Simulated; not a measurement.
# The cost of calculations on CdSi2N2H8

CdSi2N2H8 has 13 atoms, and is taken here as neutral and with spin multiplicity 1. A geometry optimisation at the PBE0-D4/def2-TZVP level (224 basis functions) finished in 8.6 min, on 8 threads of an Intel Xeon at 2.5 GHz. Every run below took under ten minutes.

Neighbour distances include: Cd–Si 3.09 to 3.11 Å, Cd–N 2.04 to 2.07 Å, Si–N 1.72 Å, Si–H 1.46 to 1.50 Å. Single points, run with an electronic-structure code. Hardware for each run: 2 threads of an Arm Neoverse V2.

| Method | Basis | Energy (hartree) | HOMO–LUMO gap (eV) | Wall time | Notes |
| --- | --- | --- | --- | --- | --- |
| r²SCAN-D4 | def2-SVP (135 functions) | −860.70007 | 3.05 | 3.6 s | no search from other starts; core potential |
| HF | STO-3G (63 functions) | −6094.96676 | – | 0.60 s |  |

No cost ratio is given, since the runs differ in settings.

Neighbour distances at the start include: Cd–Si 3.09 to 3.11 Å, Cd–N 2.05 to 2.07 Å, Si–N 1.72 Å, Si–H 1.46 to 1.49 Å. Geometry optimisation, run with an electronic-structure code. Settings: def2-TZVP (224 functions); core potential. PBE0-D4 took 8.6 min on 8 threads of an Intel Xeon at 2.5 GHz. Result: energy −860.78819 hartree, dipole 2.02 D.

The PBE0-D4/def2-TZVP run was launched with `dft run in.yaml --threads 8 --pin off --events-out ev --progress --plain --max-ram 20889MiB`.

Times are wall-clock times, each measured once on a shared host, where other jobs can slow it. The program was a development build of December 2026, and later builds may differ in speed. Unless noted, its times include a search for a lower state from other starts. The results hold for the settings shown, and need not be converged.
